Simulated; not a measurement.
Timings for CH3OSbSi: HF and r²SCAN

CH3OSbSi (SMILES O=[SiH][CH]=[SbH]) has 7 atoms, and is taken here as neutral and with spin multiplicity 1. A run at the r²SCAN-D4/def2-SVP level (87 basis functions) took 3.3 s, on 1 thread of an Arm Neoverse V1. Every run below took under ten seconds.

Neighbour distances include: C–Sb 2.00 Å, Si–O 1.51 Å, Si–C 1.85 Å, Sb–H 1.74 Å. Single points, run with an electronic-structure code. Hardware for each run: 1 thread of an Arm Neoverse V1.

Method     Basis                    Energy (hartree)  Wall time  Notes
r²SCAN-D4  def2-SVP (87 functions)  −644.65381        3.3 s      no search from other starts; core potential
HF         STO-3G (49 functions)    −6649.81344       0.66 s

No cost ratio is given, since the runs differ in settings.

The r²SCAN-D4/def2-SVP run was launched with:
    dft run input.yaml --threads 1 --pin off --max-ram 2610MiB --events-out events.jsonl --progress --plain --runs-dir runs

Times are wall-clock times, each measured once on a shared host, where other jobs can slow it. The program was a development build of December 2026, and later builds may differ in speed. Unless noted, its times include a search for a lower state from other starts. The results hold for the settings shown, and need not be converged.
